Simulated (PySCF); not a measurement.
# Timings for C5H8OS: BP86 and PBE0

C5H8OS (SMILES CC1=CS(=O)CC1) has 15 atoms, and is taken here as neutral and with spin multiplicity 1. An NMR calculation at the PBE0/pcSseg-0 level (83 basis functions) took 7.0 s in PySCF, on 1 thread of an Arm Neoverse V2. Every run below took under a minute.

Neighbour distances: S–O 1.47 Å, C–S 1.81 to 1.86 Å, C–C 1.32 to 1.52 Å, C–H 1.07 to 1.09 Å. NMR calculations, computed with PySCF 2.14.0 (with in-house routines). Settings: density fitting. Hardware for each run: 1 thread of an Arm Neoverse V2.
- BP86 (pcSseg-1, 166 functions; also fields on a grid): 24 s; mean C shielding 97.3 ppm, mean H shielding 28.67 ppm, HOMO–LUMO gap 3.61 eV
- PBE0 (pcSseg-0, 83 functions): 7.0 s; mean C shielding 108.8 ppm, mean H shielding 30.19 ppm, HOMO–LUMO gap 5.63 eV

No cost ratio is given, since the runs differ in settings.

Each time is the wall time of a single run on a shared host, where other jobs can slow it. The results hold for the settings shown, and need not be converged.
